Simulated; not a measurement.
# Timings for Li2Sn2: PBE, PBE0 and more

Li2Sn2 has 4 atoms, and is taken here as neutral and with spin multiplicity 1. A run at the PBE0-D4/def2-TZVPD level (146 basis functions) needed 2.1 s, on 4 threads of an Arm Neoverse V2, building on an earlier run. Every run below took under ten seconds.

Neighbour distances: Sn–Sn 2.67 Å, Li–Sn 2.71 to 2.87 Å, Li–Li 2.97 Å. Single points, computed with an electronic-structure code. Settings: def2-TZVPD (146 functions); no search from other starts; core potential; started from an earlier run. Each run used 4 threads of an Arm Neoverse V2.
- PBE-D4: 1.6 s; energy −443.64655 hartree, HOMO–LUMO gap 0.59 eV
- r²SCAN-D4: 2.9 s; energy −443.83639 hartree, HOMO–LUMO gap 0.81 eV
- PBE0-D4: 2.1 s; energy −443.66160 hartree, HOMO–LUMO gap 1.70 eV

No ratio to PBE-D4 is drawn for r²SCAN-D4 or PBE0-D4, because of a start from an earlier run.

The PBE0-D4 run was launched with `dft run in.yaml --threads 4 --pin off --events-out ev --progress --plain --max-ram 3916MiB`.

Times are wall-clock times, each measured once on a host shared with other jobs, which makes it rough. The program was a development build of December 2026, and later builds may differ in speed. Results belong to these settings; their convergence is not shown here.
